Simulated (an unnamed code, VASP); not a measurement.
# How long does HSE06 take for RaS?

The system is a crystal of composition RaS. A run at the HSE06 level (2 atoms, 4×4×4 k mesh) finished in 5.7 min in VASP, with 1 MPI rank on an Intel Xeon.

Cell: 2 atoms, space group Fm-3m, edges of 4.688 Å, angles of 59.9°, 36.36 Å³ per atom. Single points with forces and stress, run with VASP 6.6.1. Settings: no spin polarisation. Each one ran with 1 MPI rank on an Intel Xeon.

| Method | Basis | k mesh | Gap (eV) | Pressure (GPa) | Wall time | Notes |
| --- | --- | --- | --- | --- | --- | --- |
| PBE | PAW (Ra_sv, S), 500 eV | 6×6×6 | 2.44 | 0.0 | 29 s |  |
| r²SCAN | PAW (Ra_sv, S), 550 eV | 6×6×6 | 2.79 | −0.1 | 1.7 min | also fields on a grid |
| HSE06 | PAW (Ra_sv, S), 400 eV | 4×4×4 | 3.34 | −0.6 | 5.7 min |  |

No ratio to PBE is drawn for r²SCAN or HSE06, since the runs differ in settings. The times of r²SCAN and HSE06 include a first step with PBE, which took 28 s and 11 s.

Starting cell: 2 atoms, edges of 4.692 Å, angles of 59.7°, 36.25 Å³ per atom. Relaxation at fixed volume, computed with the unnamed code. Settings: plane waves to 600 eV with PAW; a 6×6×6 k mesh; no spin polarisation. r²SCAN result: gap 2.78 eV.

Each step of the HSE06 run was launched with `mpirun -np 1 vasp_std > vasp.out`.

Each time is the wall time of a single run on a host shared with other jobs, which makes it rough. Gaps are read on the k mesh, which can miss the band edges. The results hold for the settings shown, and need not be converged.
